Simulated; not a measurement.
# CuAlNHS: results and run times by method

CuAlNHS has 5 atoms, and is taken here as neutral and with spin multiplicity 3, which need not be its ground state. A run at the PBE0/def2-TZVPD level (183 basis functions) finished in 75 s, on 2 threads of an Intel Xeon at 2.5 GHz (Skylake/Cascade Lake). Every run below took under five minutes.

Neighbour distances include: Cu–Al 2.39 Å, Cu–N 1.88 Å, Al–S 2.16 Å, Al–N 1.79 Å. Single points, computed with an electronic-structure code. Settings: unrestricted. Each run used 2 threads of an Intel Xeon at 2.5 GHz (Skylake/Cascade Lake).

| Method | Basis | Energy (hartree) | Wall time | Notes |
| --- | --- | --- | --- | --- |
| r²SCAN-D4 | def2-SVP (86 functions) | −2335.91022 | 7.2 s | no search from other starts |
| HF | STO-3G (42 functions) | −2307.05155 | 26 s |  |

No cost ratio is given, since the runs differ in settings. ⟨S²⟩ of the unrestricted determinant reaches 3.18, against 2.00 for a pure spin state.

Another geometry was used too. Neighbour distances include: Cu–Al 2.81 Å, Cu–N 1.80 Å, Al–S 2.02 Å, Al–N 1.76 Å. Single point, run with an electronic-structure code. Settings: def2-TZVPD (183 functions); unrestricted. PBE0 took 75 s on 2 threads of an Intel Xeon at 2.5 GHz (Skylake/Cascade Lake). Result: energy −2335.95357 hartree.

The PBE0/def2-TZVPD run was launched with `dft run input.yaml --threads 2 --pin off --max-ram 4350MiB --events-out events.jsonl --progress --plain --runs-dir runs`.

Times are wall-clock times, each measured once on a host shared with other jobs, which makes it rough. The times of the program are those of a development build of December 2026. Unless noted, its times include a search for a lower state from other starts. The results hold for the settings shown, and need not be converged.
